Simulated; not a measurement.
# Timings for C2H3FSiZn: r²SCAN and PBE0

C2H3FSiZn (SMILES F[SiH2]C#[C][ZnH]) has 8 atoms, and is taken here as neutral and with spin multiplicity 3, which need not be its ground state. A run at the PBE0/def2-TZVPD level (235 basis functions) finished in 2.2 min, on 2 threads of an AMD EPYC (Zen 3). Every run below took under five minutes.

Neighbour distances include: Zn–C 1.90 Å, Si–F 1.62 Å, Si–C 1.82 Å, C–C 1.23 Å. Single point, run with an electronic-structure code. Settings: def2-TZVPD (235 functions); unrestricted. PBE0 took 2.2 min on 2 threads of an AMD EPYC (Zen 3). Result: energy −2246.10685 hartree.

Another geometry was used too. Neighbour distances include: Zn–C 1.93 Å, Si–F 1.61 Å, Si–C 1.85 Å, C–C 1.21 Å. Single point, run with an electronic-structure code. Settings: def2-SVP (106 functions); unrestricted; no search from other starts. r²SCAN-D4 took 22 s on 2 threads of an AMD EPYC (Zen 3). Result: energy −2245.95278 hartree.

The PBE0/def2-TZVPD run was launched with `dft run input.yaml --threads 2 --pin off --max-ram 4350MiB --events-out events.jsonl --progress --plain --runs-dir runs`.

Each time is the wall time of a single run on a shared host, where other jobs can slow it. The program was a development build of December 2026, and later builds may differ in speed. Unless noted, its times include a search for a lower state from other starts. The results hold for the settings shown, and need not be converged.
